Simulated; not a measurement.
# What r²SCAN and PBE0 cost for C3H8SeSi2

C3H8SeSi2 (SMILES CC1=C[SiH2][Se][SiH2]1) has 14 atoms, and is taken here as neutral and with spin multiplicity 3, which need not be its ground state. A run at the PBE0/def2-SVPD level (213 basis functions) finished in 14 s, on 4 threads of an Arm Neoverse V1. Every run below took under a minute.

Neighbour distances include: Si–Se 2.30 to 2.31 Å, Si–C 1.87 to 1.89 Å, C–C 1.35 to 1.51 Å, Si–H 1.49 Å. Single point, computed with an electronic-structure code. Settings: def2-SVPD (213 functions); unrestricted. PBE0 took 14 s on 4 threads of an Arm Neoverse V1. Result: energy −3098.35279 hartree.

Another geometry was used too. Neighbour distances include: Si–Se 2.28 to 2.30 Å, Si–C 1.88 to 1.90 Å, C–C 1.34 to 1.50 Å, Si–H 1.46 Å. Single point, run with an electronic-structure code. Settings: def2-SVP (150 functions); unrestricted; no search from other starts. r²SCAN-D4 took 5.4 s on 4 threads of an Arm Neoverse V1. Result: energy −3098.88508 hartree.

The PBE0/def2-SVPD run was launched with `dft run input.yaml --threads 4 --pin off --max-ram 7830MiB --events-out events.jsonl --progress --plain --runs-dir runs`.

Each time is the wall time of a single run on a host shared with other jobs, which makes it rough. The times of the program are those of a development build of December 2026. Unless noted, its times include a search for a lower state from other starts. Results belong to these settings; their convergence is not shown here.
